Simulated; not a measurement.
# What PBE and CCSD(T) cost for CH6Cl2OSi

CH6Cl2OSi has 11 atoms, and is taken here as neutral and with spin multiplicity 1. A run at the CCSD(T)/def2-TZVPP level (272 basis functions) finished in 2.0 min, on 8 threads of an Arm Neoverse V2. Every run below took under five minutes.

Neighbour distances include: Si–Cl 2.05 Å, Si–O 1.64 Å, C–O 1.42 Å, Cl–H 1.30 Å. No bond of normal length joins CH5ClOSi and HCl, which come within 1.81 Å. The geometry need not be a minimum. Single points, computed with an electronic-structure code. Each one ran with 8 threads of an Arm Neoverse V2.

| Method | Basis | Energy (hartree) | Correlation energy (hartree) | HOMO–LUMO gap (eV) | Wall time | Notes |
| --- | --- | --- | --- | --- | --- | --- |
| LDA | def2-TZVPP (272 functions) | −1321.93025 | – | – | 0.95 s |  |
| PBE-D4 | def2-TZVPP (272 functions) | −1326.34757 | – | – | 1.4 s |  |
| B97M-V | def2-TZVPP (272 functions) | −1326.67529 | – | – | 6.0 s |  |
| r²SCAN-D4 | def2-TZVPP (272 functions) | −1326.86237 | – | – | 2.6 s |  |
| HF | STO-3G (43 functions) | −1309.56435 | – | – | 0.10 s |  |
| B3LYP-D4 | def2-TZVPP (272 functions) | −1327.08360 | – | – | 1.9 s |  |
| PBE0-D4 | def2-TZVPP (272 functions) | −1326.45973 | – | 8.80 | 2.3 s |  |
| ωB97M-V | def2-TZVPP (272 functions) | −1326.89092 | – | – | 5.5 s |  |
| B2PLYP | def2-TZVPP (272 functions) | −1326.54370 | – | – | 3.6 s | 17 frozen orbitals |
| MP2 | def2-QZVPP (504 functions) | −1325.39495 | −1.01377 | – | 14 s | 17 frozen orbitals |
| RPA@PBE | def2-TZVPP (272 functions) | −1325.83307 | −1.55653 | – | 3.5 s | 17 frozen orbitals |
| CCSD(T) | def2-TZVPP (272 functions) | −1325.37472 | −1.03439 | – | 2.0 min | 17 frozen orbitals |

On like hardware and at like settings, B2PLYP/def2-TZVPP took about 2.5 times as long as PBE-D4/def2-TZVPP, RPA@PBE/def2-TZVPP about 2.5 times and CCSD(T)/def2-TZVPP about 85 times. No ratio to PBE-D4/def2-TZVPP is drawn for MP2/def2-QZVPP, since the runs differ in settings.

The CCSD(T)/def2-TZVPP run was launched with `dft run in.yaml --threads 8 --pin off --events-out ev --progress --plain --max-ram 19148MiB`.

Times are wall-clock times, each measured once on a host shared with other jobs, which makes it rough. The program was a development build of December 2026, and later builds may differ in speed. Unless noted, its times include a search for a lower state from other starts. Results belong to these settings; their convergence is not shown here.
